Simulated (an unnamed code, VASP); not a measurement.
# How long does r²SCAN take for LaFePO?

The system is a crystal of composition LaFePO. A run at the r²SCAN level (16 atoms, 6×6×2 k mesh) finished in 96 min in VASP, with 1 MPI rank on an Intel Xeon (Emerald Rapids).

Starting cell: 8 atoms, space group C2/m, edges of 4.069, 4.069 and 8.747 Å, angles of 89.4°, 90.6° and 90.9°, 18.10 Å³ per atom. Relaxation of cell and atoms, run with the unnamed code. Further output: populations. Settings: plane waves to 420 eV with PAW; a 6×6×4 k mesh; spin-polarised; started from an earlier run; PBE+U (U = 4 eV on Fe). Result: relaxed volume 18.03 Å³/atom, no gap.

Another cell: 16 atoms, space group P4/nmm, edges of 4.041, 4.041 and 16.577 Å, angles of 90°, 16.92 Å³ per atom. Single point with forces, stress and populations, run with VASP 6.6.1. Settings: plane waves to 660 eV with PAW (Fe, La, O, P); a 6×6×2 k mesh; spin-polarised. r²SCAN took 96 min with 1 MPI rank on an Intel Xeon (Emerald Rapids). Result: no gap, pressure −5.8 GPa, largest force 0.055 eV/Å.

The time of r²SCAN includes a first step with PBE, which took 42 min.

Each step of the r²SCAN run was launched with `mpirun -np 1 vasp_std > vasp.out`.

Times are wall-clock times, each measured once on a shared host, where other jobs can slow it. Some runs may not have reached the lowest state. Results belong to these settings; their convergence is not shown here.
